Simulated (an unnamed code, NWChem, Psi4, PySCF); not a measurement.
N2: results and run times by method

N2 has 2 atoms, and is taken here with a charge of +1 and with spin multiplicity 2.

Neighbour distances: N–N 1.27 Å. Single points, computed with the unnamed code.

Method          Basis                      Energy (hartree)  Correlation energy (hartree)  Wall time  Hardware                   Notes
PBE             cc-pVTZ (60 functions)     −108.84523        –                             1.4 s      1 thread, Arm Neoverse V1  unrestricted
r²SCAN          cc-pVTZ (60 functions)     −108.89214        –                             11 s       1 thread, Arm Neoverse V1  unrestricted; also forces
HF              cc-pVTZ (60 functions)     −108.40509        –                             0.84 s     1 thread, Arm Neoverse V1  unrestricted
B3LYP           cc-pVTZ (60 functions)     −108.94504        –                             2.7 s      1 thread, Arm Neoverse V1  unrestricted
r²SCAN0         cc-pVTZ (60 functions)     −108.86139        –                             6.0 s      1 thread, Arm Neoverse V1  unrestricted
ωB97X-V         cc-pVTZ (60 functions)     −108.91115        –                             8.5 s      1 thread, Arm Neoverse V1  unrestricted
B2PLYP          cc-pVTZ (60 functions)     −108.87543        –                             4.2 s      1 thread, Arm Neoverse V1  2 frozen orbitals; unrestricted
MP2             cc-pVDZ (28 functions)     −108.65289        −0.29106                      0.51 s     1 thread, Arm Neoverse V1  no frozen orbitals; restricted open-shell
RPA@PBE         cc-pVTZ (60 functions)     −108.93027        −0.61572                      2.8 s      1 thread, Arm Neoverse V1  2 frozen orbitals; unrestricted
SC-NEVPT2(3,5)  def2-mTZVP (38 functions)  −108.67628        –                             0.63 s     1 thread, Arm Neoverse V2  frozen core; restricted open-shell; density fitting
CCSD(T)         6-31G* (30 functions)      −108.67097        −0.32277                      0.81 s     1 thread, Arm Neoverse V1  no frozen orbitals; restricted open-shell; no search from other starts; density fitting
CCSDT(Q)        6-31G (18 functions)       −108.55320        −0.32305                      2.5 s      1 thread, Arm Neoverse V2  2 frozen orbitals; restricted open-shell; no search from other starts
full CI         6-31G (18 functions)       −108.55206        –                             29 s       1 thread, Arm Neoverse V2  2 frozen orbitals; restricted open-shell

No ratio to PBE/cc-pVTZ is drawn for the higher levels, because of different hardware or settings or searches for a lower state. ⟨S²⟩ of the unrestricted determinant reaches 1.93, against 0.75 for a pure spin state.

Another geometry was used too. Neighbour distances: N–N 1.09 Å. Single points, run with Psi4 1.11. Settings: def2-TZVPPD (74 functions); unrestricted.

Method   Energy (hartree)  Correlation energy (hartree)  Notes
PBE      −108.88640        –                             also forces
TPSS     −109.02266        –                             also forces
HF       −108.41395        –                             also forces
B3LYP    −108.99152        –                             also forces
B2PLYP   −108.93206        –                             2 frozen orbitals; density fitting for correlation
MP2      −108.79699        −0.38304                      2 frozen orbitals
MP3      −108.76960        −0.35564                      2 frozen orbitals
CCSD(T)  −108.80836        −0.39441                      2 frozen orbitals

MP2 gives 97 % of the correlation energy of CCSD(T).

Another geometry was used too. Neighbour distances: N–N 1.10 Å. Single points, computed with PySCF 2.14.0 (with in-house routines). Settings: unrestricted. Each one ran with 1 thread of an Arm Neoverse V1.

Method         Basis                       Energy (hartree)  Correlation energy (hartree)  Notes
PBE-D3(BJ)     def2-TZVP (62 functions)    −108.88753        –                             density fitting
r²SCAN-D3(BJ)  def2-TZVP (62 functions)    −108.94010        –                             density fitting
HF             aug-cc-pVTZ (92 functions)  −108.42457        –                             density fitting
B3LYP-D3(BJ)   def2-TZVP (62 functions)    −108.99252        –                             density fitting
MP2            aug-cc-pVTZ (92 functions)  −108.72352        −0.29888                      2 frozen orbitals
CCSD(T)        aug-cc-pVTZ (92 functions)  −108.75711        −0.33248                      2 frozen orbitals

No ratio to PBE-D3(BJ)/def2-TZVP is drawn for the higher levels, because of different settings or a very short run. MP2/aug-cc-pVTZ gives 90 % of the correlation energy of CCSD(T)/aug-cc-pVTZ.

Neighbour distances: N–N 1.09 Å. Single points, run with NWChem 7.3.0. Settings: def2-TZVPPD (74 functions); unrestricted.

Method   Energy (hartree)  Correlation energy (hartree)  Notes
PBE      −108.88640        –
r²SCAN   −108.93957        –
HF       −108.41395        –
PBE0     −108.86783        –
B2PLYP   −108.93206        –                             2 frozen orbitals
MP2      −108.79699        −0.38304                      2 frozen orbitals
MP3      −108.76960        −0.35564                      2 frozen orbitals
CCSD(T)  −108.80836        −0.39441                      2 frozen orbitals

MP2 gives 97 % of the correlation energy of CCSD(T).

The CCSD(T)/def2-TZVPPD (NWChem) run was launched with:
    nwchem n2.nw > n2.out

Times are wall-clock times, each measured once on a host shared with other jobs, which makes it rough. The times of the unnamed code are those of a development build of December 2026. Unless noted, its times include a search for a lower state from other starts. Results belong to these settings; their convergence is not shown here.
